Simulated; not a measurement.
The cost of calculations on CH9AlSi2

CH9AlSi2 has 13 atoms, and is taken here as neutral and with spin multiplicity 1. A run at the r²SCAN-D4/def2-SVP level (113 basis functions) finished in 2.3 s, on 2 threads of an Arm Neoverse V2. Every run below took under ten seconds.

Neighbour distances include: Al–Si 2.39 Å, Al–C 1.88 Å, Si–H 1.46 to 1.48 Å, Al–H 1.57 Å. No bond of normal length joins CH5AlSi and SiH4, which come within 2.42 Å. Single points, run with an electronic-structure code. Each one ran with 2 threads of an Arm Neoverse V2.

Method     Basis                     Energy (hartree)  Wall time  Notes
r²SCAN-D4  def2-SVP (113 functions)  −864.37515        2.3 s      no search from other starts
HF         STO-3G (41 functions)     −852.60606        0.18 s

No ratio is drawn from the two times, since the runs differ in settings.

The r²SCAN-D4/def2-SVP run was launched with:
    dft run input.yaml --threads 2 --pin off --max-ram 4350MiB --events-out events.jsonl --progress --plain --runs-dir runs

Times are wall-clock times, each measured once on a host shared with other jobs, which makes it rough. The program was a development build of December 2026, and later builds may differ in speed. Unless noted, its times include a search for a lower state from other starts. Results belong to these settings; their convergence is not shown here.
